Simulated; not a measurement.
# ZrHOI3 at 2 levels of theory: results, times and hardware

ZrHOI3 has 6 atoms, and is taken here as neutral and with spin multiplicity 3, which need not be its ground state. A run at the CCSD(T)/def2-SVP level (128 basis functions) needed 6.2 min, on 2 threads of an Arm Neoverse V2. Every run below took under ten minutes.

Neighbour distances: I–I 3.22 Å, Zr–I 2.73 to 2.89 Å, Zr–O 1.89 Å, O–H 0.96 Å. Single points, computed with an electronic-structure code. Settings: unrestricted; core potential. Each one ran with 2 threads of an Arm Neoverse V2.

| Method | Basis | Energy (hartree) | Correlation energy (hartree) | Wall time | Notes |
| --- | --- | --- | --- | --- | --- |
| MP2 | def2-TZVPP (251 functions) | −1014.26557 | −2.04681 | 55 s | 13 frozen orbitals |
| CCSD(T) | def2-SVP (128 functions) | −1012.88668 | −0.80594 | 6.2 min | 13 frozen orbitals |

No ratio is drawn from the two times, since the runs differ in settings.

The CCSD(T)/def2-SVP run was launched with `dft run input.yaml --threads 2 --pin off --max-ram 6090MiB --events-out events.jsonl --progress --plain --runs-dir runs`.

Each time is the wall time of a single run on a shared host, where other jobs can slow it. The times of the program are those of a development build of December 2026. Unless noted, its times include a search for a lower state from other starts. Results belong to these settings; their convergence is not shown here.
